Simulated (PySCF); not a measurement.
C6H8OSi at 3 levels of theory: results, times and hardware

C6H8OSi (SMILES O[SiH2]c1ccccc1) has 16 atoms, and is taken here as neutral and with spin multiplicity 1. An NMR calculation at the PBE0/pcSseg-1 level (183 basis functions) needed 26 s in PySCF, on 1 thread of an Arm Neoverse V1. Every run below took under a minute.

Neighbour distances include: Si–O 1.63 Å, Si–C 1.89 Å, C–C 1.38 to 1.39 Å, Si–H 1.46 to 1.47 Å. NMR calculations with field gradients, computed with PySCF 2.14.0 (with in-house routines). Settings: pcSseg-1 (183 functions); density fitting. Hardware for each run: 1 thread of an Arm Neoverse V1.

Method    Mean C shielding (ppm)  Mean H shielding (ppm)  HOMO–LUMO gap (eV)  Wall time
PBE0      50.3                    25.36                   6.81                26 s
mPW1PW91  49.5                    25.43                   6.81                25 s
ωB97X     51.5                    25.48                   11.02               33 s

No ratio to PBE0 is drawn for mPW1PW91 or ωB97X, since the runs differ in settings.

Times are wall-clock times, each measured once on a shared host, where other jobs can slow it. The results hold for the settings shown, and need not be converged.
